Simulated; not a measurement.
# What r²SCAN and CCSD(T) cost for SiN2H5Cl

SiN2H5Cl (SMILES N=[SiH-]([NH3+])Cl) has 9 atoms, and is taken here as neutral and with spin multiplicity 1. A run at the CCSD(T)/def2-SVP level (89 basis functions) needed 6.6 s, on 1 thread of an Arm Neoverse V1. Every run below took under a minute.

Neighbour distances: Si–Cl 2.12 Å, Si–N 1.61 to 1.94 Å, Si–H 1.50 Å, N–H 1.01 to 1.03 Å. Single points, computed with an electronic-structure code. Each one ran with 1 thread of an Arm Neoverse V1.

| Method | Basis | Energy (hartree) | Correlation energy (hartree) | HOMO–LUMO gap (eV) | Dipole (D) | Wall time | Notes |
| --- | --- | --- | --- | --- | --- | --- | --- |
| PBE0 | def2-TZVPD (208 functions) | −861.93183 | – | 5.59 | 4.90 | 12 s | also forces |
| MP2 | def2-TZVPP (216 functions) | −861.11910 | −0.75555 | – | – | 6.9 s | 12 frozen orbitals |
| CCSD(T) | def2-SVP (89 functions) | −860.59749 | −0.64152 | – | – | 6.6 s | 12 frozen orbitals |

No ratio to PBE0/def2-TZVPD is drawn for MP2/def2-TZVPP or CCSD(T)/def2-SVP, since the runs differ in settings.

Another geometry was used too. Neighbour distances: Si–Cl 2.09 Å, Si–N 1.62 to 1.97 Å, Si–H 1.46 Å, N–H 1.01 to 1.02 Å. Single point, run with an electronic-structure code. Settings: def2-SVP (89 functions); no search from other starts. r²SCAN-D4 took 2.8 s on 1 thread of an Arm Neoverse V1. Result: energy −861.81118 hartree.

The CCSD(T)/def2-SVP run was launched with `dft run input.yaml --threads 1 --pin off --max-ram 2610MiB --events-out events.jsonl --progress --plain --runs-dir runs`.

Each time is the wall time of a single run on a host shared with other jobs, which makes it rough. The program was a development build of December 2026, and later builds may differ in speed. Unless noted, its times include a search for a lower state from other starts. The results hold for the settings shown, and need not be converged.
